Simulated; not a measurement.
# The cost of calculations on HoAl2Ge2

The system is a crystal of composition HoAl2Ge2. A run at the r²SCAN level (5 atoms, 8×8×4 k mesh) took 14 s, on 4 threads of an Arm Neoverse V2. Every run below took under a minute.

Cell: 5 atoms, space group P-3m1, edges of 4.232, 4.232 and 7.116 Å, angles of 90°, 90° and 120°, 22.07 Å³ per atom. Single point with forces, stress and populations, run with an electronic-structure code. Settings: plane waves to 420 eV with PAW; an 8×8×4 k mesh; no spin polarisation. PBE+U (U = 6 eV on Ho) took 7.0 s on 4 threads of an Arm Neoverse V2. Result: no gap, pressure −0.7 GPa, largest force 0.084 eV/Å.

Another cell: 5 atoms, space group P-3m1, edges of 4.208, 4.208 and 6.864 Å, angles of 90°, 90° and 120°, 21.05 Å³ per atom. Single point with forces and stress, run with an electronic-structure code. Settings: plane waves to 500 eV with PAW; an 8×8×4 k mesh; no spin polarisation. r²SCAN took 14 s on 4 threads of an Arm Neoverse V2. Result: no gap, pressure −0.5 GPa, largest force 0.095 eV/Å.

The r²SCAN run was launched with `dft run input.yaml --threads 4 --pin off --max-ram 7168MiB --backend cpu --events-out ev --progress --plain --runs-dir out`.

Times are wall-clock times, each measured once on a shared host, where other jobs can slow it. The times of the program are those of a development build of December 2026. The results hold for the settings shown, and need not be converged.
